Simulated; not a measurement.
# The cost of calculations on BSiH4Se

BSiH4Se has 7 atoms, and is taken here with a charge of +1 and with spin multiplicity 1. A run at the r²SCAN-D4/def2-SVP level (84 basis functions) finished in 1.1 s, on 1 thread of an Intel Xeon 6975P-C (Granite Rapids). Every run below took under ten seconds.

Neighbour distances: B–Se 1.70 Å, B–Si 1.91 Å, Si–H 1.46 Å. No bond of normal length joins BSiH2Se, H and H, which come within 0.79 Å. Single points, computed with an electronic-structure code. Each run used 1 thread of an Intel Xeon 6975P-C (Granite Rapids).
- r²SCAN-D4 (def2-SVP, 84 functions; no search from other starts): 1.1 s; energy −2717.47777 hartree
- HF (STO-3G, 36 functions): 0.16 s; energy −2685.58131 hartree

No cost ratio is given, since the runs differ in settings.

The r²SCAN-D4/def2-SVP run was launched with `dft run input.yaml --threads 1 --pin off --max-ram 2610MiB --events-out events.jsonl --progress --plain --runs-dir runs`.

Each time is the wall time of a single run on a shared host, where other jobs can slow it. The times of the program are those of a development build of December 2026. Unless noted, its times include a search for a lower state from other starts. The results hold for the settings shown, and need not be converged.
